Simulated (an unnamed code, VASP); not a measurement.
# What r²SCAN cost for Os4

The system is a supercell of composition Os4. A relaxation of the atoms and part of the cell at the r²SCAN level (4 atoms, 21×21×9 k mesh) took 25 s in the unnamed code, on 4 threads of an Intel Xeon Platinum 8488C (Sapphire Rapids).

Starting cell: 4 atoms, edges of 2.735, 2.735 and 8.657 Å, angles of 90°, 90° and 120°, 14.02 Å³ per atom. Relaxation of the atoms and part of the cell, computed with the unnamed code. Further output: fields on a grid. Settings: plane waves to 500 eV with PAW (an earlier set); a 21×21×9 k mesh; no spin polarisation. r²SCAN took 25 s on 4 threads of an Intel Xeon Platinum 8488C (Sapphire Rapids). Result: relaxed volume 14.00 Å³/atom, no gap.

Another structure of this composition: 4 atoms, edges of 2.752, 2.752 and 8.708 Å, angles of 90°, 90° and 120°, 14.27 Å³ per atom. Single point with forces and stress, computed with VASP 6.6.1. Settings: plane waves to 520 eV with PAW (Os); a 21×21×9 k mesh; no spin polarisation; PBE. Result: no gap, pressure −0.1 GPa.

The r²SCAN run was launched with `dft run input.yaml --threads 4 --pin off --max-ram 10240MiB --backend cpu --events-out ev --progress --plain --runs-dir out`.

Each time is the wall time of a single run on a host shared with other jobs, which makes it rough. The unnamed code was a development build of December 2026, and later builds may differ in speed. The results hold for the settings shown, and need not be converged.
